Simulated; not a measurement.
# CH3GaS: results and run times by method

CH3GaS has 6 atoms, and is taken here as neutral and with spin multiplicity 1. A run at the r²SCAN-D4/def2-SVP level (79 basis functions) took 1.3 s, on 2 threads of an Arm Neoverse V1.

Neighbour distances include: Ga–S 2.67 Å, Ga–C 2.18 Å, C–S 1.87 Å, S–H 1.34 Å. Single points, run with an electronic-structure code. Each run used 2 threads of an Arm Neoverse V1.
- r²SCAN-D4 (def2-SVP, 79 functions; no search from other starts): 1.3 s; energy −2362.47012 hartree
- HF (STO-3G, 35 functions): 0.48 s; energy −2333.11532 hartree

No ratio is drawn from the two times, since the runs differ in settings.

The r²SCAN-D4/def2-SVP run was launched with `dft run input.yaml --threads 2 --pin off --max-ram 4350MiB --events-out events.jsonl --progress --plain --runs-dir runs`.

Times are wall-clock times, each measured once on a host shared with other jobs, which makes it rough. The times of the program are those of a development build of December 2026. Unless noted, its times include a search for a lower state from other starts. Results belong to these settings; their convergence is not shown here.
